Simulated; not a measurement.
Timings for BeGa32N32: PBEsol and HSE06

The system is a supercell of composition BeGa32N32 with a charge of +2 per cell. A run at the HSE06 level (65 atoms, 1×1×1 shifted k mesh) needed 15 s, on one NVIDIA GB200 GPU and 8 threads of an Arm Neoverse V2.

Cell: 65 atoms, edges of 8.996 Å, angles of 90°, 11.20 Å³ per atom. Single point with forces, populations and analysis of states, run with an electronic-structure code. Settings: plane waves to 420 eV with PAW; a 1×1×1 shifted k mesh; no spin polarisation; symmetry off. HSE06 took 15 s on one NVIDIA GB200 GPU and 8 threads of an Arm Neoverse V2. Result: gap 4.34 eV, largest force 0.119 eV/Å.

Starting cell: 65 atoms, edges of 8.996 Å, angles of 90°, 11.20 Å³ per atom. Its atoms' positions may differ from those above. Relaxation of the atoms, run with an electronic-structure code. Further output: populations. Settings: plane waves to 420 eV with PAW; a 1×1×1 shifted k mesh; no spin polarisation; symmetry off. PBEsol took 14 s on one NVIDIA GB200 GPU and 8 threads of an Arm Neoverse V2. Result: gap 3.00 eV.

The HSE06 run was launched with:
    dft run in.yaml --threads 8 --pin off --max-ram 118750MiB --runs-dir r --events-out ev --progress --plain --backend cuda --devices 0, --max-vram 170GiB

Times are wall-clock times, each measured once on a shared host, where other jobs can slow it. Other jobs may have used the GPU too. The program was a development build of December 2026, and later builds may differ in speed. Gaps lie between the cell's highest filled and lowest empty level on the k mesh. The 1×1×1 mesh is coarse, and a denser one would cost more. The results hold for the settings shown, and need not be converged.
